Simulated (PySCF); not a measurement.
C9H18Si at 2 levels of theory: results, times and hardware

C9H18Si (SMILES [SiH3]CC12CCCC1CCC2) has 28 atoms, and is taken here as neutral and with spin multiplicity 1. An NMR calculation at the PBE0/pcSseg-1 level (267 basis functions) finished in 3.6 min in PySCF, on 1 thread of an AMD EPYC.

Neighbour distances: Si–C 1.89 Å, C–C 1.52 to 1.57 Å, Si–H 1.50 Å, C–H 1.10 to 1.11 Å. NMR calculations, run with PySCF 2.14.0 (with in-house routines). Settings: pcSseg-1 (267 functions); density fitting. Each run used 1 thread of an AMD EPYC.

Method   Mean C shielding (ppm)  Mean H shielding (ppm)  HOMO–LUMO gap (eV)  Wall time  Notes
PBE0     145.8                   29.48                   9.16                3.6 min    also field gradients and fields on a grid
ωB97X-D  146.3                   29.63                   12.76               4.0 min

No cost ratio is given, since the runs differ in settings.

Each time is the wall time of a single run on a shared host, where other jobs can slow it. Results belong to these settings; their convergence is not shown here.
